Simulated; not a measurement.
# Timings for WMo3: PBE and r²SCAN

The system is a crystal of composition WMo3. A run at the r²SCAN level (4 atoms, 12×12×6 k mesh) finished in 32 s, on 1 thread of an Arm Neoverse V2.

Cell: 4 atoms, space group P4/mmm, edges of 3.166, 3.166 and 6.332 Å, angles of 90°, 15.86 Å³ per atom. Single points with forces and stress, computed with an electronic-structure code. Settings: a 12×12×6 k mesh; no spin polarisation. Each run used 1 thread of an Arm Neoverse V2.

| Method | Basis | Gap (eV) | Pressure (GPa) | Largest force (eV/Å) | Wall time | Notes |
| --- | --- | --- | --- | --- | --- | --- |
| PBE | PAW, 420 eV | none | 0.0 | 0.000 | 63 s | also bands on a path, DOS, Bader charges, populations and fields on a grid |
| r²SCAN | PAW, 500 eV | none | −3.0 | 0.016 | 32 s |  |

No cost ratio is given, since the runs differ in settings.

The r²SCAN run was launched with `dft run input.yaml --threads 1 --pin off --max-ram 2560MiB --backend cpu --events-out ev --progress --plain --runs-dir out`.

Times are wall-clock times, each measured once on a shared host, where other jobs can slow it. The program was a development build of December 2026, and later builds may differ in speed. The results hold for the settings shown, and need not be converged.
